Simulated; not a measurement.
# How long does r²SCAN take for CH2BBrF?

CH2BBrF has 6 atoms, and is taken here with a charge of +1 and with spin multiplicity 1. A run at the r²SCAN-D4/def2-SVP level (84 basis functions) finished in 4.2 s, on 1 thread of an AMD EPYC (Zen 3). Every run below took under ten seconds.

Neighbour distances include: C–Br 2.27 Å, B–Br 1.86 Å, C–F 1.28 Å, B–C 1.54 Å. Single points, computed with an electronic-structure code. Hardware for each run: 1 thread of an AMD EPYC (Zen 3).

| Method | Basis | Energy (hartree) | HOMO–LUMO gap (eV) | Wall time | Notes |
| --- | --- | --- | --- | --- | --- |
| r²SCAN-D4 | def2-SVP (84 functions) | −2737.27291 | 4.71 | 4.2 s | no search from other starts |
| HF | STO-3G (35 functions) | −2705.37875 | – | 0.70 s |  |

No ratio is drawn from the two times, since the runs differ in settings.

The r²SCAN-D4/def2-SVP run was launched with `dft run input.yaml --threads 1 --pin off --max-ram 2610MiB --events-out events.jsonl --progress --plain --runs-dir runs`.

Times are wall-clock times, each measured once on a host shared with other jobs, which makes it rough. The times of the program are those of a development build of December 2026. Unless noted, its times include a search for a lower state from other starts. Results belong to these settings; their convergence is not shown here.
